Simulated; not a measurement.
# The cost of calculations on CH4AlClGa

CH4AlClGa (SMILES [CH3][Al]([Cl])[GaH+]) has 8 atoms, and is taken here with a charge of +1 and with spin multiplicity 1. A run at the CCSD(T)/def2-SVP level (102 basis functions) needed 6.0 s, on 2 threads of an Arm Neoverse V2. Every run below took under ten seconds.

Neighbour distances include: Ga–Al 2.61 Å, Al–Cl 2.08 Å, Al–C 1.92 Å, Ga–H 1.57 Å. Single points, run with an electronic-structure code. Each one ran with 2 threads of an Arm Neoverse V2.

| Method | Basis | Energy (hartree) | Correlation energy (hartree) | Wall time | Notes |
| --- | --- | --- | --- | --- | --- |
| MP2 | def2-TZVPP (219 functions) | −2665.36918 | −0.62984 | 4.8 s | 20 frozen orbitals |
| CCSD(T) | def2-SVP (102 functions) | −2664.77378 | −0.57070 | 6.0 s | 20 frozen orbitals |

No cost ratio is given, since the runs differ in settings.

Another geometry was used too. Neighbour distances include: Ga–Al 2.71 Å, Al–Cl 2.00 Å, Al–C 1.97 Å, Ga–H 1.69 Å. Single point, computed with an electronic-structure code. Settings: def2-SVP (102 functions); no search from other starts. r²SCAN-D4 took 2.1 s on 2 threads of an Arm Neoverse V2. Result: energy −2667.20232 hartree, HOMO–LUMO gap 3.39 eV.

The CCSD(T)/def2-SVP run was launched with `dft run input.yaml --threads 2 --pin off --max-ram 4350MiB --events-out events.jsonl --progress --plain --runs-dir runs`.

Each time is the wall time of a single run on a shared host, where other jobs can slow it. The program was a development build of December 2026, and later builds may differ in speed. Unless noted, its times include a search for a lower state from other starts. The results hold for the settings shown, and need not be converged.
